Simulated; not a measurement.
# The cost of calculations on K2PdC2

The system is a crystal of composition K2PdC2. A run at the HSE06 level (5 atoms, 6×6×4 k mesh) took 90 s, on 4 threads of an Arm Neoverse V2. Every run below took under five minutes.

Cell: 5 atoms, space group P-3m1, edges of 5.110, 5.110 and 5.267 Å, angles of 90°, 90° and 120°, 23.82 Å³ per atom. Single points with forces and stress, computed with an electronic-structure code. Settings: a 6×6×4 k mesh; no spin polarisation.
- PBE (plane waves to 420 eV with PAW): 2.3 s on 4 threads of an Arm Neoverse N1; gap 1.44 eV, pressure 1.2 GPa, largest force 0.491 eV/Å
- r²SCAN (plane waves to 500 eV with PAW): 6.4 s on 2 threads of an Arm Neoverse V1; gap 1.58 eV, pressure 0.0 GPa, largest force 0.001 eV/Å
- HSE06 (plane waves to 420 eV with PAW; also bands on a path and fields on a grid): 90 s on 4 threads of an Arm Neoverse V2; gap 2.29 eV, pressure 0.3 GPa, largest force 0.549 eV/Å
- PBE0 (plane waves to 420 eV with PAW; also bands on a path and fields on a grid): 88 s on 4 threads of an Arm Neoverse V2; gap 2.97 eV, pressure 0.3 GPa, largest force 0.628 eV/Å

No ratio to PBE is drawn for r²SCAN, HSE06 or PBE0, since the runs differ in hardware and settings. From PBE to HSE06 the gap goes from 1.44 to 2.29 eV.

Starting cell: 5 atoms, space group P-3m1, edges of 5.184, 5.184 and 5.287 Å, angles of 90°, 90° and 120°, 24.61 Å³ per atom. Relaxations of cell and atoms, run with an electronic-structure code. Settings: a 6×6×4 k mesh; no spin polarisation. Each one ran with 4 threads of an Arm Neoverse V2.
- PBEsol (plane waves to 420 eV with PAW): 5.6 s; relaxed volume 23.40 Å³/atom, gap 1.34 eV
- r²SCAN (plane waves to 500 eV with PAW; also fields on a grid): 13 s; relaxed volume 23.82 Å³/atom, gap 1.58 eV

No ratio is drawn from the two times, since the runs differ in settings.

The HSE06 run was launched with `dft run input.yaml --threads 4 --pin off --max-ram 5529MiB --backend cpu --events-out ev --progress --plain --runs-dir out`.

Each time is the wall time of a single run on a shared host, where other jobs can slow it. The program was a development build of December 2026, and later builds may differ in speed. Gaps are read on the k mesh, which can miss the band edges. Results belong to these settings; their convergence is not shown here.
